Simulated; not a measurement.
# BaOsO3 at 3 levels of theory: results, times and hardware

The system is a crystal of composition BaOsO3. A run at the r²SCAN level (5 atoms, 10×10×10 k mesh) took 13 s, on 1 thread of an Intel Xeon at 2.6 GHz (Ice Lake). Every run below took under a minute.

Cell: 5 atoms, space group Pm-3m, edges of 4.064 Å, angles of 90°, 13.43 Å³ per atom. Single points with forces, stress and fields on a grid, computed with an electronic-structure code.
- PBE (plane waves to 420 eV with PAW; 10×10×10 mesh; no spin polarisation; also populations): 7.2 s on 1 thread of an Intel Xeon at 2.6 GHz (Ice Lake); no gap, pressure −3.3 GPa
- PBEsol (plane waves to 420 eV with PAW; 6×6×6 mesh; spin-polarised; also Bader charges and populations): 21 s on 2 threads of an Arm Neoverse V2; no gap, pressure −10.6 GPa, net moment 0.50 μB
- r²SCAN (plane waves to 500 eV with PAW; 10×10×10 mesh; no spin polarisation): 13 s on 1 thread of an Intel Xeon at 2.6 GHz (Ice Lake); no gap, pressure −6.9 GPa

No ratio to PBE is drawn for r²SCAN, since the runs differ in settings.

The r²SCAN run was launched with `dft run input.yaml --threads 1 --pin off --max-ram 2560MiB --backend cpu --events-out ev --progress --plain --runs-dir out`.

Each time is the wall time of a single run on a shared host, where other jobs can slow it. The times of the program are those of a development build of December 2026. With spin, its times can include a search for a lower state. The results hold for the settings shown, and need not be converged.
